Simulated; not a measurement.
# What HF and PBE0 cost for Ga2H4O2Cl2

Ga2H4O2Cl2 has 10 atoms, and is taken here with a charge of +1 and with spin multiplicity 2. A run at the PBE0/def2-SVPD level (208 basis functions) finished in 28 s, on 2 threads of a virtual AMD Turin (Zen 5).

Neighbour distances include: Ga–Ga 2.94 Å, Ga–Cl 2.16 Å, Ga–O 1.95 Å, Ga–H 1.55 Å. Single point, computed with an electronic-structure code. Settings: def2-SVPD (208 functions); unrestricted. PBE0 took 28 s on 2 threads of a virtual AMD Turin (Zen 5). Result: energy −4920.97297 hartree.

Another geometry was used too. Neighbour distances include: Ga–Ga 2.94 Å, Ga–Cl 2.15 to 2.16 Å, Ga–O 1.94 Å, Ga–H 1.55 Å. Single point with forces, computed with an electronic-structure code. Settings: def2-mTZVPP (194 functions); restricted open-shell. HF took 63 s on 4 threads of an Intel Xeon Platinum 8259CL (Cascade Lake). Result: energy −4917.49322 hartree.

The PBE0/def2-SVPD run was launched with `dft run input.yaml --threads 2 --pin off --max-ram 6090MiB --events-out events.jsonl --progress --plain --runs-dir runs`.

Times are wall-clock times, each measured once on a shared host, where other jobs can slow it. The program was a development build of December 2026, and later builds may differ in speed. Unless noted, its times include a search for a lower state from other starts. The results hold for the settings shown, and need not be converged.
